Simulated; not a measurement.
How long does r²SCAN take for AlH7?

The system is a crystal of composition AlH7. A run at the r²SCAN level (8 atoms, 10×4×4 k mesh) needed 12 s, on 1 thread of an Arm Neoverse V2. Every run below took under a minute.

Cell: 8 atoms, space group Amm2, edges of 2.609, 6.922 and 6.922 Å, angles of 112.2°, 90° and 90°, 14.46 Å³ per atom. Single points with forces and stress, run with an electronic-structure code. Settings: no spin polarisation. Each one ran with 1 thread of an Arm Neoverse V2.

Method  Basis        k mesh  Gap (eV)  Pressure (GPa)  Largest force (eV/Å)  Wall time
PBE     PAW, 420 eV  6×2×2   3.14      0.0             0.013                 1.3 s
r²SCAN  PAW, 500 eV  10×4×4  3.68      −0.7            0.322                 12 s

No ratio is drawn from the two times, since the runs differ in settings.

The r²SCAN run was launched with:
    dft run input.yaml --threads 1 --pin off --max-ram 2560MiB --backend cpu --events-out ev --progress --plain --runs-dir out

Each time is the wall time of a single run on a shared host, where other jobs can slow it. The times of the program are those of a development build of December 2026. Gaps are read on the k mesh, which can miss the band edges. The results hold for the settings shown, and need not be converged.
